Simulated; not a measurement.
# CH6BGaSSi: results and run times by method

CH6BGaSSi has 11 atoms, and is taken here as neutral and with spin multiplicity 1. A run at the CCSD(T)/def2-TZVPP level (278 basis functions) took 3.7 min, on 4 threads of an Arm Neoverse V2.

Neighbour distances include: Ga–S 2.79 Å, Ga–C 1.98 Å, Si–S 2.69 Å, C–S 1.86 Å. Single points, run with an electronic-structure code. Hardware for each run: 4 threads of an Arm Neoverse V2.

| Method | Basis | Energy (hartree) | Correlation energy (hartree) | HOMO–LUMO gap (eV) | Dipole (D) | Wall time | Notes |
| --- | --- | --- | --- | --- | --- | --- | --- |
| BLYP-D4 | def2-TZVPP (278 functions) | −2679.16888 | – | 3.42 | – | 2.7 s |  |
| revPBE-D4 | def2-TZVPP (278 functions) | −2678.86556 | – | 3.43 | – | 2.5 s |  |
| B97M-V | def2-TZVPP (278 functions) | −2678.60084 | – | 3.83 | – | 13 s |  |
| r²SCAN-D4 | def2-TZVPP (278 functions) | −2679.02220 | – | 3.80 | 1.07 | 6.0 s | also forces |
| HSE06-D4 | def2-TZVPP (278 functions) | −2678.51631 | – | 4.54 | – | 4.4 s |  |
| PBE0-D4 | def2-TZVPP (278 functions) | −2678.53600 | – | 5.31 | – | 4.3 s |  |
| r²SCANh-D4 | def2-TZVPP (278 functions) | −2679.00612 | – | 4.50 | – | 7.0 s |  |
| PBE-QIDH | def2-TZVPP (278 functions) | −2678.00729 | – | – | – | 7.5 s | 21 frozen orbitals |
| MP2 | def2-QZVPP (523 functions) | −2676.92273 | −1.08659 | – | – | 29 s | 21 frozen orbitals |
| RPA@PBE | def2-TZVPP (278 functions) | −2677.05140 | −1.36143 | – | – | 6.0 s | 21 frozen orbitals |
| CCSD(T) | def2-TZVPP (278 functions) | −2676.65821 | −0.88516 | – | – | 3.7 min | 21 frozen orbitals |

With matching settings and hardware, PBE-QIDH/def2-TZVPP took about 2.8 times as long as BLYP-D4/def2-TZVPP, RPA@PBE/def2-TZVPP about 2.2 times and CCSD(T)/def2-TZVPP about 81 times. No ratio to BLYP-D4/def2-TZVPP is drawn for r²SCAN-D4/def2-TZVPP or MP2/def2-QZVPP, since the runs differ in settings.

The CCSD(T)/def2-TZVPP run was launched with `dft run in.yaml --threads 4 --pin off --events-out ev --progress --plain --max-ram 10444MiB`.

Each time is the wall time of a single run on a shared host, where other jobs can slow it. The program was a development build of December 2026, and later builds may differ in speed. Unless noted, its times include a search for a lower state from other starts. Results belong to these settings; their convergence is not shown here.
